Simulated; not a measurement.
How long does RPA@PBE take for Pb3TeCl4?

Pb3TeCl4 has 8 atoms, and is taken here as neutral and with spin multiplicity 1. A run at the RPA@PBE/def2-SVP level (176 basis functions) took 16 s, on 4 threads of an Arm Neoverse N1, building on an earlier run. Every run below took under five minutes.

Neighbour distances: Pb–Te 3.02 Å, Pb–Cl 2.81 to 2.86 Å. Single points, computed with an electronic-structure code. Settings: no search from other starts; core potential; started from an earlier run. Each run used 4 threads of an Arm Neoverse N1.

Method     Basis                      Energy (hartree)  Correlation energy (hartree)  HOMO–LUMO gap (eV)  Wall time  Notes
PBE-D4     def2-SVP (176 functions)   −2686.62332       –                             3.13                5.5 s
r²SCAN-D4  def2-TZVP (348 functions)  −2688.18558       –                             3.55                33 s
HF         def2-TZVP (348 functions)  −2680.92570       –                             9.23                54 s
PBE0-D4    def2-SVP (176 functions)   −2686.69094       –                             4.70                12 s
ωB97M-V    def2-TZVP (348 functions)  −2687.57995       –                             8.09                94 s
MP2        def2-SVP (176 functions)   −2681.20571       −0.92186                      –                   11 s       36 frozen orbitals
RPA@PBE    def2-SVP (176 functions)   −2681.66704       −1.48784                      –                   16 s       36 frozen orbitals

No ratio to PBE-D4/def2-SVP is drawn for the higher levels, because of different settings or a start from an earlier run.

The RPA@PBE/def2-SVP run was launched with:
    dft run in.yaml --threads 4 --pin off --events-out ev --progress --plain --max-ram 8704MiB

Times are wall-clock times, each measured once on a host shared with other jobs, which makes it rough. The program was a development build of December 2026, and later builds may differ in speed. Results belong to these settings; their convergence is not shown here.
